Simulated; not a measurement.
# The cost of calculations on C2H2F3

C2H2F3 (SMILES F.[CH][C](F)F) has 7 atoms, and is taken here as neutral and with spin multiplicity 2. A run at the r²SCAN-D4/def2-SVP level (80 basis functions) finished in 3.9 s, on 1 thread of an Intel Xeon Platinum 8259CL (Cascade Lake).

Neighbour distances: C–F 1.32 to 1.36 Å, C–C 1.29 Å, F–H 0.94 Å, C–H 1.06 Å. No bond of normal length joins C2HF2 and HF, which come within 2.16 Å. Single points, computed with an electronic-structure code. Settings: unrestricted. Hardware for each run: 1 thread of an Intel Xeon Platinum 8259CL (Cascade Lake).
- r²SCAN-D4 (def2-SVP, 80 functions; no search from other starts): 3.9 s; energy −376.35121 hartree
- HF (STO-3G, 27 functions): 0.28 s; energy −369.92022 hartree

No cost ratio is given, since the runs differ in settings. ⟨S²⟩ of the unrestricted determinant reaches 1.04, against 0.75 for a pure spin state.

The r²SCAN-D4/def2-SVP run was launched with `dft run input.yaml --threads 1 --pin off --max-ram 2610MiB --events-out events.jsonl --progress --plain --runs-dir runs`.

Times are wall-clock times, each measured once on a host shared with other jobs, which makes it rough. The times of the program are those of a development build of December 2026. Unless noted, its times include a search for a lower state from other starts. The results hold for the settings shown, and need not be converged.
